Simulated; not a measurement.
C5H10BN: results and run times by method

C5H10BN has 17 atoms, and is taken here with a charge of −1 and with spin multiplicity 2. A run at the PBE0-D4/def2-TZVPD level (349 basis functions) finished in 27 s, on 4 threads of an Intel Xeon at 2.7 GHz. Every run below took under a minute.

Neighbour distances: C–N 1.18 Å, C–C 1.53 Å, B–C 1.56 to 1.57 Å, C–H 1.11 to 1.12 Å. Single points, run with an electronic-structure code. Settings: def2-TZVPD (349 functions); unrestricted; no search from other starts. Hardware for each run: 4 threads of an Intel Xeon at 2.7 GHz.

Method   Energy (hartree)  Wall time  Notes
PBE-D4   −275.90430        14 s       started from an earlier run
LC-ωPBE  −276.07957        21 s       started from an earlier run
PBE0-D4  −275.93635        27 s

No ratio to PBE-D4 is drawn for LC-ωPBE or PBE0-D4, because of different settings or a start from an earlier run. The highest filled level lies above zero in at least one run, where the extra charge is then held only by the finite basis.

The PBE0-D4 run was launched with:
    dft run in.yaml --threads 4 --pin off --events-out ev --progress --plain --max-ram 4787MiB

Times are wall-clock times, each measured once on a shared host, where other jobs can slow it. The program was a development build of December 2026, and later builds may differ in speed. The results hold for the settings shown, and need not be converged.
